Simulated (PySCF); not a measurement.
C6H9FO: results and run times by method

C6H9FO (SMILES FCC12CCCC1O2) has 17 atoms, and is taken here as neutral and with spin multiplicity 1. An NMR calculation at the PBE0/pcSseg-1 level (181 basis functions) finished in 40 s in PySCF, on 1 thread of an Arm Neoverse N1. Every run below took under a minute.

Neighbour distances: C–F 1.37 Å, C–O 1.40 Å, C–C 1.47 to 1.54 Å, C–H 1.08 to 1.10 Å. NMR calculation, run with PySCF 2.14.0 (with in-house routines). Settings: pcSseg-1 (181 functions); density fitting; continuum solvent, benzene. PBE0 took 40 s on 1 thread of an Arm Neoverse N1. Result: mean C shielding 138.1 ppm, mean H shielding 29.09 ppm, HOMO–LUMO gap 9.23 eV.

Another geometry was used too. Neighbour distances: C–F 1.37 Å, C–O 1.40 to 1.41 Å, C–C 1.47 to 1.54 Å, C–H 1.09 to 1.10 Å. NMR calculation, run with PySCF 2.14.0 (with in-house routines). Settings: 6-31G* (130 functions); density fitting. BLYP took 37 s on 1 thread of an Arm Neoverse N1. Result: mean C shielding 139.9 ppm, mean H shielding 29.76 ppm, HOMO–LUMO gap 7.18 eV.

Times are wall-clock times, each measured once on a shared host, where other jobs can slow it. Results belong to these settings; their convergence is not shown here.
